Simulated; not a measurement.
# Timings for BeAuCl3: PBEsol and r²SCAN

The system is a crystal of composition BeAuCl3. A relaxation of cell and atoms at the r²SCAN+rVV10 level (10 atoms, 4×4×4 k mesh) finished in 94 s, on 4 threads of an Arm Neoverse V1.

Starting cell: 10 atoms, space group R-3, edges of 7.754 Å, angles of 48.4°, 23.90 Å³ per atom. Relaxation of cell and atoms, computed with an electronic-structure code. Settings: plane waves to 500 eV with PAW; a 4×4×4 k mesh; no spin polarisation. r²SCAN+rVV10 took 94 s on 4 threads of an Arm Neoverse V1. Result: relaxed volume 22.52 Å³/atom, gap 2.65 eV.

Starting cell: 10 atoms, space group R-3, edges of 7.360 Å, angles of 53°, 23.59 Å³ per atom. Relaxation of cell and atoms, computed with an electronic-structure code. Settings: plane waves to 420 eV with PAW; a 4×4×4 k mesh; no spin polarisation. PBEsol took 51 s on 4 threads of an Arm Neoverse V1. Result: relaxed volume 23.90 Å³/atom, gap 2.31 eV.

The r²SCAN+rVV10 run was launched with `dft run input.yaml --threads 4 --pin off --max-ram 4608MiB --backend cpu --events-out ev --progress --plain --runs-dir out`.

Each time is the wall time of a single run on a shared host, where other jobs can slow it. The program was a development build of December 2026, and later builds may differ in speed. Gaps are read on the k mesh, which can miss the band edges. Results belong to these settings; their convergence is not shown here.
